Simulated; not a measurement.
# Timings for C6H18Mo2O6: PBE and PBE0

C6H18Mo2O6 has 32 atoms, and is taken here with a charge of +1 and with spin multiplicity 2. A run at the PBE0-D4/def2-SVP level (320 basis functions) took 27 s, on 4 threads of an AMD EPYC 9R45 (Zen 5).

Neighbour distances: Mo–Mo 2.21 Å, Mo–O 1.89 to 1.92 Å, C–O 1.40 to 1.41 Å, C–H 1.10 to 1.11 Å. Single points, run with an electronic-structure code. Settings: def2-SVP (320 functions); unrestricted; no search from other starts; core potential. Each run used 4 threads of an AMD EPYC 9R45 (Zen 5).
- PBE-D4 (started from an earlier run): 23 s; energy −825.93305 hartree
- PBE0-D4: 27 s; energy −825.81686 hartree

No ratio is drawn from the two times, since the runs differ in settings.

The PBE0-D4 run was launched with `dft run in.yaml --threads 4 --pin off --events-out ev --progress --plain --max-ram 6963MiB`.

Each time is the wall time of a single run on a host shared with other jobs, which makes it rough. The times of the program are those of a development build of December 2026. Results belong to these settings; their convergence is not shown here.
